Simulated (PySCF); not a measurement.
# How long does PBE0 take for C7H8FN?

C7H8FN (SMILES NCc1cccc(F)c1) has 17 atoms, and is taken here as neutral and with spin multiplicity 1. An NMR calculation at the PBE0/pcSseg-1 level (193 basis functions) needed 21 s in PySCF, on 1 thread of an Intel Xeon 6975P-C (Granite Rapids). Every run below took under a minute.

Neighbour distances include: C–F 1.35 Å, C–N 1.46 Å, C–C 1.38 to 1.51 Å, N–H 1.02 Å. NMR calculations, computed with PySCF 2.14.0 (with in-house routines). Settings: pcSseg-1 (193 functions); density fitting. Each one ran with 1 thread of an Intel Xeon 6975P-C (Granite Rapids).
- LDA (continuum solvent, water): 11 s; mean C shielding 53.0 ppm, mean H shielding 26.21 ppm, HOMO–LUMO gap 3.95 eV
- PBE0 (also field gradients): 21 s; mean C shielding 60.3 ppm, mean H shielding 26.93 ppm, HOMO–LUMO gap 6.26 eV

No ratio is drawn from the two times, since the runs differ in settings.

Each time is the wall time of a single run on a shared host, where other jobs can slow it. The results hold for the settings shown, and need not be converged.
